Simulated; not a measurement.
# CH9AlGaNO: results and run times by method

CH9AlGaNO has 14 atoms, and is taken here as neutral and with spin multiplicity 1. A run at the r²SCAN-D4/def2-SVP level (137 basis functions) needed 4.5 s, on 2 threads of an Intel Xeon at 2.5 GHz (Skylake/Cascade Lake). Every run below took under ten seconds.

Neighbour distances include: Ga–Al 2.65 Å, Ga–N 2.00 Å, Al–O 1.64 Å, Al–N 1.97 Å. Single points, computed with an electronic-structure code. Each run used 2 threads of an Intel Xeon at 2.5 GHz (Skylake/Cascade Lake).
- r²SCAN-D4 (def2-SVP, 137 functions; no search from other starts): 4.5 s; energy −2340.27243 hartree
- HF (STO-3G, 51 functions): 0.88 s; energy −2310.15940 hartree

No cost ratio is given, since the runs differ in settings.

The r²SCAN-D4/def2-SVP run was launched with `dft run input.yaml --threads 2 --pin off --max-ram 4350MiB --events-out events.jsonl --progress --plain --runs-dir runs`.

Each time is the wall time of a single run on a shared host, where other jobs can slow it. The times of the program are those of a development build of December 2026. Unless noted, its times include a search for a lower state from other starts. The results hold for the settings shown, and need not be converged.
